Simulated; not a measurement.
# How long does CCSD(T) take for C2H9CuN2?

C2H9CuN2 (SMILES C[N](C)[Cu-][NH3+]) has 14 atoms, and is taken here as neutral and with spin multiplicity 1. A run at the CCSD(T)/def2-TZVPP level (314 basis functions) took 14 s, on one NVIDIA H100 GPU and 2 threads of an AMD EPYC 7R13 (Zen 3). Every run below took under a minute.

Neighbour distances: Cu–N 1.81 to 1.93 Å, C–N 1.43 Å, N–H 1.01 to 1.02 Å, C–H 1.09 to 1.11 Å. Single points, computed with an electronic-structure code. Hardware for each run: one NVIDIA H100 GPU and 2 threads of an AMD EPYC 7R13 (Zen 3).

| Method | Basis | Energy (hartree) | Correlation energy (hartree) | HOMO–LUMO gap (eV) | Dipole (D) | Wall time | Notes |
| --- | --- | --- | --- | --- | --- | --- | --- |
| BLYP-D4 | def2-TZVPP (314 functions) | −1831.78406 | – | 1.49 | – | 5.5 s |  |
| revPBE-D4 | def2-TZVPP (314 functions) | −1831.62352 | – | 1.57 | – | 6.5 s |  |
| B97M-V | def2-TZVPP (314 functions) | −1831.39373 | – | 1.94 | – | 4.3 s |  |
| r²SCAN-D4 | def2-TZVPP (314 functions) | −1831.62797 | – | 2.29 | 7.05 | 3.6 s | also forces |
| HSE06-D4 | def2-TZVPP (314 functions) | −1831.26631 | – | 2.71 | – | 4.3 s |  |
| PBE0-D4 | def2-TZVPP (314 functions) | −1831.28103 | – | 3.46 | – | 6.0 s |  |
| r²SCANh-D4 | def2-TZVPP (314 functions) | −1831.59472 | – | 2.98 | – | 3.8 s |  |
| PBE-QIDH | def2-TZVPP (314 functions) | −1830.99485 | – | – | – | 6.0 s | 13 frozen orbitals |
| MP2 | def2-QZVPP (598 functions) | −1830.35370 | −1.43877 | – | – | 7.0 s | 13 frozen orbitals |
| RPA@PBE | def2-TZVPP (314 functions) | −1830.75886 | −1.97984 | – | – | 6.5 s | 13 frozen orbitals |
| CCSD(T) | def2-TZVPP (314 functions) | −1830.23264 | −1.36761 | – | – | 14 s | 13 frozen orbitals |

No ratio to BLYP-D4/def2-TZVPP is drawn for the higher levels, because of different settings or a GPU on a shared host.

The CCSD(T)/def2-TZVPP run was launched with `dft run in.yaml --threads 2 --pin off --events-out ev --progress --plain --max-ram 32768MiB --backend cuda --devices 0, --max-vram 18GiB`.

Times are wall-clock times, each measured once on a shared host, where other jobs can slow it. Other jobs may have used the GPU too. The program was a development build of December 2026, and later builds may differ in speed. Unless noted, its times include a search for a lower state from other starts. Results belong to these settings; their convergence is not shown here.
